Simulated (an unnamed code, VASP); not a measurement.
# How long does r²SCAN take for Ta5Sb4?

The system is a crystal of composition Ta5Sb4. A relaxation of cell and atoms at the r²SCAN level (9 atoms, 2×2×2 k mesh) finished in 40 min in VASP, with 1 MPI rank on an Intel Xeon Platinum 8488C (Sapphire Rapids).

Starting cell: 9 atoms, space group I4/m, edges of 7.451 Å, angles of 93.2°, 93.2° and 152.5°, 20.62 Å³ per atom. Relaxation of cell and atoms, computed with VASP 6.6.1. Settings: plane waves to 550 eV with PAW (Sb, Ta_pv); a 2×2×2 k mesh; no spin polarisation. r²SCAN took 40 min with 1 MPI rank on an Intel Xeon Platinum 8488C (Sapphire Rapids). Result: relaxed volume 21.29 Å³/atom, no gap.

The time of r²SCAN includes a first relaxation with PBE, which took 7.1 min.

Starting cell: 9 atoms, space group I4/m, edges of 7.539 Å, angles of 93.2°, 93.2° and 152.6°, 21.29 Å³ per atom. Relaxation of cell and atoms, computed with the unnamed code. Settings: plane waves to 420 eV with PAW; a 12×12×12 k mesh; no spin polarisation; PBE. Result: relaxed volume 21.29 Å³/atom, no gap.

Each step of the r²SCAN run was launched with `mpirun -np 1 vasp_std > vasp.out`.

Each time is the wall time of a single run on a host shared with other jobs, which makes it rough. The unnamed code was a development build of December 2026. The 2×2×2 mesh is coarse, and a denser one would cost more. Results belong to these settings; their convergence is not shown here.
